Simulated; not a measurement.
GeSiH3OF2 at 4 levels of theory: results, times and hardware

GeSiH3OF2 (SMILES F[SiH](F)[OH+][GeH]) has 8 atoms, and is taken here with a charge of +1 and with spin multiplicity 1. A run at the CCSD(T)/def2-SVP level (107 basis functions) finished in 6.6 s, on 2 threads of an Intel Xeon 6975P-C (Granite Rapids). Every run below took under ten seconds.

Neighbour distances include: Ge–O 2.06 Å, Si–F 1.59 Å, Si–O 1.75 Å, Ge–H 1.60 Å. Single points, run with an electronic-structure code. Each one ran with 2 threads of an Intel Xeon 6975P-C (Granite Rapids).

Method   Basis                       Energy (hartree)  Correlation energy (hartree)  HOMO–LUMO gap (eV)  Wall time  Notes
PBE0     def2-TZVPD (244 functions)  −2642.57303       –                             4.78                5.7 s      also forces
MP2      def2-TZVPP (225 functions)  −2640.91713       −1.06909                      –                   3.6 s      17 frozen orbitals
CCSD(T)  def2-SVP (107 functions)    −2640.00276       −0.89032                      –                   6.6 s      17 frozen orbitals

No ratio to PBE0/def2-TZVPD is drawn for MP2/def2-TZVPP or CCSD(T)/def2-SVP, since the runs differ in settings.

Another geometry was used too. Neighbour distances include: Ge–O 2.13 Å, Si–F 1.57 to 1.59 Å, Si–O 1.70 Å, Ge–H 1.63 Å. Single point, run with an electronic-structure code. Settings: def2-SVP (107 functions); no search from other starts. r²SCAN-D4 took 1.0 s on 2 threads of an Intel Xeon 6975P-C (Granite Rapids). Result: energy −2642.34638 hartree, HOMO–LUMO gap 3.01 eV.

The CCSD(T)/def2-SVP run was launched with:
    dft run input.yaml --threads 2 --pin off --max-ram 4350MiB --events-out events.jsonl --progress --plain --runs-dir runs

Each time is the wall time of a single run on a shared host, where other jobs can slow it. The times of the program are those of a development build of December 2026. Unless noted, its times include a search for a lower state from other starts. Results belong to these settings; their convergence is not shown here.
